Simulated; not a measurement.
# Timings for TaHOF4: SVWN5 and PBE0

TaHOF4 has 7 atoms, and is taken here with a charge of −1 and with spin multiplicity 2. A run at the PBE0/def2-TZVPD level (252 basis functions) finished in 28 s, on 2 threads of an Arm Neoverse V1. Every run below took under a minute.

Neighbour distances: Ta–F 1.87 to 1.88 Å, Ta–O 1.84 Å, O–H 0.96 Å. Single point, computed with an electronic-structure code. Settings: def2-TZVPD (252 functions); unrestricted; no search from other starts; core potential. PBE0 took 28 s on 2 threads of an Arm Neoverse V1. Result: energy −532.30564 hartree.

Another geometry was used too. Neighbour distances: Ta–F 1.58 to 1.86 Å, Ta–O 2.15 Å, O–H 0.54 Å. The geometry need not be a minimum. Single point with forces, run with an electronic-structure code. Settings: def2-SVPD (158 functions); unrestricted; core potential. SVWN5 took 2.5 s on 4 threads of an Arm Neoverse V2. Result: energy −528.36395 hartree.

The PBE0/def2-TZVPD run was launched with `dft run input.yaml --threads 2 --pin off --max-ram 5220MiB --events-out events.jsonl --progress --plain --runs-dir runs`.

Each time is the wall time of a single run on a host shared with other jobs, which makes it rough. The times of the program are those of a development build of December 2026. Unless noted, its times include a search for a lower state from other starts. Results belong to these settings; their convergence is not shown here.
